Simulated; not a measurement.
# InHO2: results and run times by method

InHO2 has 4 atoms, and is taken here as neutral and with spin multiplicity 5, which need not be its ground state. A run at the RPA@PBE/def2-SVP level (59 basis functions) finished in 13 s, on 1 thread of an AMD EPYC 7R13 (Zen 3). Every run below took under five minutes.

Neighbour distances: In–O 2.00 Å, In–H 1.69 Å. Single points, run with an electronic-structure code. Settings: def2-SVP (59 functions); unrestricted; core potential. Each run used 1 thread of an AMD EPYC 7R13 (Zen 3).

| Method | Energy (hartree) | Correlation energy (hartree) | Dipole (D) | Wall time | Notes |
| --- | --- | --- | --- | --- | --- |
| PBE | −340.57892 | – | – | 17 s |  |
| revPBE | −340.74021 | – | – | 15 s |  |
| r²SCAN | −340.72450 | – | 0.83 | 65 s | also forces |
| HF | −339.12186 | – | – | 8.5 s |  |
| B3LYP | −340.78514 | – | – | 20 s |  |
| PBE0 | −340.55336 | – | 1.36 | 19 s | also forces |
| ωB97M-V | −340.59728 | – | 1.76 | 48 s | also forces |
| B2PLYP | −340.28694 | – | – | 19 s | 11 frozen orbitals |
| RPA@PBE | −339.66711 | −0.71727 | – | 13 s | 11 frozen orbitals |

No ratio to PBE is drawn for the higher levels, because of different settings or searches for a lower state.

The RPA@PBE run was launched with `dft run in.yaml --threads 1 --pin off --events-out ev --progress --plain --max-ram 2560MiB --backend cpu`.

Each time is the wall time of a single run on a shared host, where other jobs can slow it. The times of the program are those of a development build of December 2026. Unless noted, its times include a search for a lower state from other starts. Results belong to these settings; their convergence is not shown here.
